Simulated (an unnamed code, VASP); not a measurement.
# What r²SCAN cost for Co5Si10

The system is a slab of composition Co5Si10. A relaxation of the atoms at the r²SCAN+rVV10 level (15 atoms, 15×15×1 k mesh) finished in 2.9 min in the unnamed code, on 4 threads of an AMD EPYC 9R14 (Zen 4).

Starting cell: 15 atoms, edges of 3.752, 3.752 and 27.787 Å, angles of 90°, 90° and 120°. Relaxation of the atoms, computed with the unnamed code. Further output: fields on a grid. Settings: plane waves to 500 eV with PAW (an earlier set); a 15×15×1 k mesh; no spin polarisation. r²SCAN+rVV10 took 2.9 min on 4 threads of an AMD EPYC 9R14 (Zen 4). Result: no gap.

Another structure of this composition, at the start: 15 atoms, edges of 3.840, 3.840 and 26.896 Å, angles of 90°, 90° and 120°. Relaxation of the atoms, computed with VASP 6.6.1. Settings: plane waves to 520 eV with PAW (Co, Si); a 13×13×1 k mesh; no spin polarisation; LDA. Result: no gap.

The r²SCAN+rVV10 run was launched with `dft run input.yaml --threads 4 --pin off --max-ram 10240MiB --backend cpu --events-out ev --progress --plain --runs-dir out`.

Times are wall-clock times, each measured once on a shared host, where other jobs can slow it. The unnamed code was a development build of December 2026, and later builds may differ in speed. Results belong to these settings; their convergence is not shown here.
